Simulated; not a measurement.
# Al15N15Te at 3 levels of theory: results, times and hardware

The system is a supercell of composition Al15N15Te with a charge of −2 per cell. A run at the HSE06 level (31 atoms, 1×1×1 shifted k mesh) needed 13 s, on 8 threads of an Intel Xeon Platinum 8375C (Ice Lake), building on an earlier run.

Cell: 31 atoms, edges of 6.260, 6.260 and 10.035 Å, angles of 90°, 90° and 120°, 10.98 Å³ per atom. Single points with forces, computed with an electronic-structure code. Settings: a 1×1×1 shifted k mesh; no spin polarisation. Each one ran with 8 threads of an Intel Xeon Platinum 8375C (Ice Lake).

| Method | Basis | Gap (eV) | Largest force (eV/Å) | Wall time | Notes |
| --- | --- | --- | --- | --- | --- |
| PBE | PAW (an earlier set), 550 eV | 3.01 | 0.008 | 2.6 s |  |
| r²SCAN | PAW (an earlier set), 500 eV | 3.46 | 0.491 | 4.1 s |  |
| HSE06 | PAW (an earlier set), 420 eV | 4.11 | 0.303 | 13 s | started from an earlier run; also populations and analysis of states |

No ratio to PBE is drawn for r²SCAN or HSE06, since the runs differ in settings. At one k point in this cell, the results of HSE06 may be off.

The HSE06 run was launched with `dft run input.yaml --threads 8 --pin off --max-ram 18841MiB --backend cpu --events-out ev --progress --plain --runs-dir out`.

Each time is the wall time of a single run on a shared host, where other jobs can slow it. The program was a development build of December 2026, and later builds may differ in speed. Gaps lie between the cell's highest filled and lowest empty level on the k mesh. The 1×1×1 mesh is coarse, and a denser one would cost more. Results belong to these settings; their convergence is not shown here.
